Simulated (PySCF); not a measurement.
# C6H9NS at 2 levels of theory: results, times and hardware

C6H9NS (SMILES CC(=S)C1=CCNC1) has 17 atoms, and is taken here as neutral and with spin multiplicity 1. An NMR calculation at the PBE0/pcSseg-1 level (188 basis functions) needed 25 s in PySCF, on 1 thread of an Arm Neoverse V2.

Neighbour distances include: C–S 1.64 Å, C–N 1.46 Å, C–C 1.34 to 1.52 Å, N–H 1.01 Å. NMR calculations, run with PySCF 2.14.0 (with in-house routines). Settings: density fitting. Each one ran with 1 thread of an Arm Neoverse V2.

| Method | Basis | Mean C shielding (ppm) | Mean H shielding (ppm) | HOMO–LUMO gap (eV) | Wall time | Notes |
| --- | --- | --- | --- | --- | --- | --- |
| PBE | 6-31G (94 functions) | 87.4 | 29.01 | 1.68 | 17 s |  |
| PBE0 | pcSseg-1 (188 functions) | 68.2 | 27.91 | 3.76 | 25 s | also field gradients and a triplet excitation |

No cost ratio is given, since the runs differ in settings.

Each time is the wall time of a single run on a shared host, where other jobs can slow it. Results belong to these settings; their convergence is not shown here.
